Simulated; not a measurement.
# Timings for Sn2O4: PBE and PBE0

Sn2O4 has 6 atoms, and is taken here with a charge of −1 and with spin multiplicity 2. A run at the PBE0-D4/def2-TZVPD level (272 basis functions) took 12 s, on 4 threads of an Arm Neoverse V2, building on an earlier run. Every run below took under a minute.

Neighbour distances: Sn–Sn 2.99 Å, Sn–O 2.05 to 2.39 Å, O–O 1.31 Å. Single points, run with an electronic-structure code. Settings: def2-TZVPD (272 functions); unrestricted; no search from other starts; core potential; started from an earlier run. Each one ran with 4 threads of an Arm Neoverse V2.

| Method | Energy (hartree) | Wall time |
| --- | --- | --- |
| PBE-D4 | −729.44732 | 5.5 s |
| PBE0-D4 | −729.41873 | 12 s |

No cost ratio is given, because of a start from an earlier run.

The PBE0-D4 run was launched with `dft run in.yaml --threads 4 --pin off --events-out ev --progress --plain --max-ram 8704MiB`.

Each time is the wall time of a single run on a shared host, where other jobs can slow it. The times of the program are those of a development build of December 2026. Results belong to these settings; their convergence is not shown here.
